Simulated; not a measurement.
# CHFO: results and run times by method

CHFO has 4 atoms, and is taken here with a charge of −1 and with spin multiplicity 2. A run at the CCSD(T)/def2-SVPD level (74 basis functions) finished in 12 s, on 1 thread of an Arm Neoverse V2.

Neighbour distances: C–F 1.56 Å, C–O 1.42 Å, O–H 0.99 Å. Single points, run with an electronic-structure code. Settings: unrestricted. Each one ran with 1 thread of an Arm Neoverse V2.

| Method | Basis | Energy (hartree) | Correlation energy (hartree) | Wall time | Notes |
| --- | --- | --- | --- | --- | --- |
| PBE0 | def2-TZVPD (126 functions) | −213.54905 | – | 3.6 s | also forces |
| MP2 | def2-TZVPPD (134 functions) | −213.37720 | −0.64685 | 3.3 s | 3 frozen orbitals |
| CCSD(T) | def2-SVPD (74 functions) | −213.03474 | −0.55491 | 12 s | 3 frozen orbitals |

No ratio to PBE0/def2-TZVPD is drawn for MP2/def2-TZVPPD or CCSD(T)/def2-SVPD, since the runs differ in settings. The highest filled level lies above zero in at least one run, where the extra charge is then held only by the finite basis.

Another geometry was used too. Neighbour distances: C–F 1.54 Å, C–O 1.47 Å, O–H 0.96 Å. Single point, run with an electronic-structure code. Settings: def2-SVPD (74 functions); unrestricted; no search from other starts. r²SCAN-D4 took 2.4 s on 1 thread of an Arm Neoverse V2. Result: energy −213.42650 hartree.

The CCSD(T)/def2-SVPD run was launched with `dft run input.yaml --threads 1 --pin off --max-ram 2610MiB --events-out events.jsonl --progress --plain --runs-dir runs`.

Times are wall-clock times, each measured once on a host shared with other jobs, which makes it rough. The program was a development build of December 2026, and later builds may differ in speed. Unless noted, its times include a search for a lower state from other starts. The results hold for the settings shown, and need not be converged.
